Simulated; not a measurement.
# Timings for MoHO2Cl3: CAM-B3LYP and PBE0

MoHO2Cl3 has 7 atoms, and is taken here with a charge of +1 and with spin multiplicity 2. A run at the PBE0/def2-SVPD level (169 basis functions) finished in 34 s, on 2 threads of an Intel Xeon Platinum 8259CL (Cascade Lake).

Neighbour distances: Mo–Cl 2.28 to 2.31 Å, Mo–O 1.64 to 1.85 Å, O–H 0.96 Å. Single point with forces, run with an electronic-structure code. Settings: def2-mTZVP (150 functions); unrestricted; core potential. CAM-B3LYP-D3(BJ)-ATM took 40 s on 4 threads of an Arm Neoverse V1. Result: energy −1599.66185 hartree.

Another geometry was used too. Neighbour distances: Mo–Cl 2.30 to 2.31 Å, Mo–O 1.64 to 1.85 Å, O–H 0.97 Å. Single point, run with an electronic-structure code. Settings: def2-SVPD (169 functions); unrestricted; core potential. PBE0 took 34 s on 2 threads of an Intel Xeon Platinum 8259CL (Cascade Lake). Result: energy −1598.49800 hartree.

The PBE0/def2-SVPD run was launched with `dft run input.yaml --threads 2 --pin off --max-ram 5220MiB --events-out events.jsonl --progress --plain --runs-dir runs`.

Each time is the wall time of a single run on a host shared with other jobs, which makes it rough. The program was a development build of December 2026, and later builds may differ in speed. Unless noted, its times include a search for a lower state from other starts. Results belong to these settings; their convergence is not shown here.
